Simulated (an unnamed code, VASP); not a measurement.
# What PBE and r²SCAN cost for SrVTlO4

The system is a periodic cell of composition SrVTlO4. A run at the r²SCAN level (28 atoms, 4×3×2 k mesh) took 4.1 min in the unnamed code, on 1 thread of an Arm Neoverse V2.

Cell: 28 atoms, space group P2_12_12_1, edges of 5.955, 7.668 and 10.189 Å, angles of 90°, 16.62 Å³ per atom. Single points with forces, stress, populations and field gradients, computed with the unnamed code. Settings: a 4×3×2 k mesh; no spin polarisation. Hardware for each run: 1 thread of an Arm Neoverse V2.
- PBE (plane waves to 420 eV with PAW; also fields on a grid): 2.2 min; gap 3.08 eV, pressure −2.4 GPa, largest force 0.782 eV/Å
- r²SCAN (plane waves to 500 eV with PAW): 4.1 min; gap 3.35 eV, pressure −5.6 GPa, largest force 1.086 eV/Å

No cost ratio is given, since the runs differ in settings. The forces show that the atoms are well away from equilibrium.

The cell is the same as above. Single point with forces, stress and field gradients, run with VASP 6.6.1. Settings: plane waves to 580 eV with PAW (O, Sr_sv, Tl_d, V_sv); a 4×3×2 k mesh; no spin polarisation; r²SCAN on one NVIDIA H100 GPU and 4 MPI ranks on an AMD EPYC 7R13 (Zen 3). Result: gap 3.35 eV, pressure −5.0 GPa, largest force 0.922 eV/Å.

The forces show that the atoms are well away from equilibrium. r²SCAN includes a first step with PBE.

The r²SCAN (unnamed code) run was launched with `dft run input.yaml --threads 1 --pin off --max-ram 3072MiB --backend cpu --events-out ev --progress --plain --runs-dir out`.

Each time is the wall time of a single run on a shared host, where other jobs can slow it. The unnamed code was a development build of December 2026, and later builds may differ in speed. Gaps are read on the k mesh, which can miss the band edges. The results hold for the settings shown, and need not be converged.
